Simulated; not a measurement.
# Timings for La3ScSb4: PBEsol and r²SCAN

The system is a crystal of composition La3ScSb4. A relaxation of cell and atoms at the r²SCAN+rVV10 level (8 atoms, 6×6×6 k mesh) took 2.1 min, on 4 threads of an Arm Neoverse V1. Every run below took under five minutes.

Starting cell: 8 atoms, space group R-3m, edges of 14.650 Å, angles of 17.5°, 31.12 Å³ per atom. Relaxation of cell and atoms, run with an electronic-structure code. Settings: plane waves to 500 eV with PAW; a 6×6×6 k mesh; no spin polarisation. r²SCAN+rVV10 took 2.1 min on 4 threads of an Arm Neoverse V1. Result: relaxed volume 32.25 Å³/atom, no gap.

Starting cell: 8 atoms, space group R-3m, edges of 14.432 Å, angles of 17.4°, 29.27 Å³ per atom. Relaxation of cell and atoms, run with an electronic-structure code. Settings: plane waves to 420 eV with PAW; a 6×6×6 k mesh; no spin polarisation. PBEsol took 58 s on 4 threads of an Arm Neoverse V1. Result: relaxed volume 31.12 Å³/atom, no gap.

The r²SCAN+rVV10 run was launched with `dft run input.yaml --threads 4 --pin off --max-ram 4608MiB --backend cpu --events-out ev --progress --plain --runs-dir out`.

Each time is the wall time of a single run on a shared host, where other jobs can slow it. The program was a development build of December 2026, and later builds may differ in speed. Results belong to these settings; their convergence is not shown here.
